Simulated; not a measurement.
# What HF and r²SCAN cost for C2H6NNa

C2H6NNa (SMILES C[C]([NH3+])[Na]) has 10 atoms, and is taken here with a charge of +1 and with spin multiplicity 2. A run at the r²SCAN-D4/def2-SVP level (87 basis functions) finished in 5.7 s, on 2 threads of an Intel Xeon at 2.5 GHz (Skylake/Cascade Lake).

Neighbour distances include: Na–C 2.32 Å, C–N 1.51 Å, C–C 1.49 Å, N–H 1.02 to 1.03 Å. Single points, computed with an electronic-structure code. Settings: unrestricted. Hardware for each run: 2 threads of an Intel Xeon at 2.5 GHz (Skylake/Cascade Lake).
- r²SCAN-D4 (def2-SVP, 87 functions; no search from other starts): 5.7 s; energy −296.31145 hartree
- HF (STO-3G, 30 functions): 0.94 s; energy −291.72492 hartree

No cost ratio is given, since the runs differ in settings.

The r²SCAN-D4/def2-SVP run was launched with `dft run input.yaml --threads 2 --pin off --max-ram 4350MiB --events-out events.jsonl --progress --plain --runs-dir runs`.

Each time is the wall time of a single run on a host shared with other jobs, which makes it rough. The times of the program are those of a development build of December 2026. Unless noted, its times include a search for a lower state from other starts. The results hold for the settings shown, and need not be converged.
